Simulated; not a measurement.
# How long does CCSD(T) take for C2OSe?

C2OSe (SMILES [Se]=C1[C]O1) has 4 atoms, and is taken here as neutral and with spin multiplicity 1. A run at the CCSD(T)/def2-TZVPP level (141 basis functions) took 43 s, on 1 thread of an Arm Neoverse V2.

Neighbour distances: C–Se 1.72 Å, C–O 1.31 to 1.40 Å, C–C 1.41 Å. Single points, run with an electronic-structure code. Hardware for each run: 1 thread of an Arm Neoverse V2.

| Method | Basis | Energy (hartree) | Wall time | Notes |
| --- | --- | --- | --- | --- |
| r²SCAN-D4 | def2-SVP (74 functions) | −2552.31827 | 1.5 s | no search from other starts |
| HF | STO-3G (33 functions) | −2522.02029 | 0.16 s |  |

No ratio is drawn from the two times, since the runs differ in settings.

Another geometry was used too. Neighbour distances: C–Se 1.75 Å, C–O 1.37 to 1.43 Å, C–C 1.45 Å. Single point, run with an electronic-structure code. Settings: def2-TZVPP (141 functions). CCSD(T) (12 frozen orbitals) took 43 s on 1 thread of an Arm Neoverse V2. Result: energy −2551.14992 hartree, correlation energy −0.83093 hartree.

The CCSD(T)/def2-TZVPP run was launched with `dft run input.yaml --threads 1 --pin off --max-ram 2610MiB --events-out events.jsonl --progress --plain --runs-dir runs`.

Each time is the wall time of a single run on a shared host, where other jobs can slow it. The program was a development build of December 2026, and later builds may differ in speed. Unless noted, its times include a search for a lower state from other starts. The results hold for the settings shown, and need not be converged.
